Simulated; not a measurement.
# C6H8ClF: results and run times by method

C6H8ClF (SMILES CC1=C(CCl)C(F)C1) has 16 atoms, and is taken here as neutral and with spin multiplicity 1. A run at the r²SCAN-D4/def2-SVP level (156 basis functions) took 1.9 s, on 4 threads of an Intel Xeon Platinum 8259CL (Cascade Lake). Every run below took under ten seconds.

Neighbour distances: C–Cl 1.80 Å, C–F 1.37 Å, C–C 1.34 to 1.55 Å, C–H 1.09 Å. Single points, computed with an electronic-structure code. Hardware for each run: 4 threads of an Intel Xeon Platinum 8259CL (Cascade Lake).

| Method | Basis | Energy (hartree) | Wall time | Notes |
| --- | --- | --- | --- | --- |
| r²SCAN-D4 | def2-SVP (156 functions) | −792.84047 | 1.9 s | no search from other starts |
| HF | STO-3G (52 functions) | −781.66555 | 0.32 s |  |

No ratio is drawn from the two times, since the runs differ in settings.

The r²SCAN-D4/def2-SVP run was launched with `dft run input.yaml --threads 4 --pin off --max-ram 7830MiB --events-out events.jsonl --progress --plain --runs-dir runs`.

Times are wall-clock times, each measured once on a host shared with other jobs, which makes it rough. The times of the program are those of a development build of December 2026. Unless noted, its times include a search for a lower state from other starts. Results belong to these settings; their convergence is not shown here.
